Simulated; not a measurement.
# Sr3CdN at 2 levels of theory: results, times and hardware

The system is a crystal of composition Sr3CdN. A relaxation of cell and atoms at the r²SCAN level (5 atoms, 4×4×4 k mesh) took 49 s, on 1 thread of an Arm Neoverse V1. Every run below took under a minute.

Starting cell: 5 atoms, space group Pm-3m, edges of 4.678 Å, angles of 90°, 20.47 Å³ per atom. Relaxation of cell and atoms, run with an electronic-structure code. Settings: plane waves to 500 eV with PAW; a 4×4×4 k mesh; no spin polarisation. r²SCAN took 49 s on 1 thread of an Arm Neoverse V1. Result: relaxed volume 29.34 Å³/atom, no gap.

Starting cell: 5 atoms, space group Pm-3m, edges of 4.634 Å, angles of 90°, 19.90 Å³ per atom. Relaxation of cell and atoms, run with an electronic-structure code. Settings: plane waves to 420 eV with PAW; a 4×4×4 k mesh; no spin polarisation. PBEsol took 19 s on 1 thread of an Arm Neoverse V2. Result: relaxed volume 28.33 Å³/atom, no gap.

The r²SCAN run was launched with `dft run input.yaml --threads 1 --pin off --max-ram 2560MiB --backend cpu --events-out ev --progress --plain --runs-dir out`.

Each time is the wall time of a single run on a shared host, where other jobs can slow it. The times of the program are those of a development build of December 2026. Results belong to these settings; their convergence is not shown here.
